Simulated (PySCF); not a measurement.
# C6H14P2 at 2 levels of theory: results, times and hardware

C6H14P2 (SMILES CPC=CPC(C)C) has 22 atoms, and is taken here as neutral and with spin multiplicity 1. An NMR calculation at the PBE0/pcSseg-1 level (220 basis functions) needed 72 s in PySCF, on 1 thread of an Arm Neoverse N1. Every run below took under five minutes.

Neighbour distances: C–P 1.83 to 1.88 Å, C–C 1.34 to 1.52 Å, P–H 1.43 Å, C–H 1.10 to 1.11 Å. NMR calculations, run with PySCF 2.14.0 (with in-house routines). Settings: pcSseg-1 (220 functions); density fitting. Hardware for each run: 1 thread of an Arm Neoverse N1.

| Method | Mean C shielding (ppm) | Mean H shielding (ppm) | HOMO–LUMO gap (eV) | Wall time | Notes |
| --- | --- | --- | --- | --- | --- |
| KT2 | 121.5 | 28.60 | 3.54 | 1.7 min |  |
| PBE0 | 120.2 | 28.66 | 5.60 | 72 s | continuum solvent, dimethylsulfoxide |

No cost ratio is given, since the runs differ in settings.

Each time is the wall time of a single run on a host shared with other jobs, which makes it rough. The results hold for the settings shown, and need not be converged.
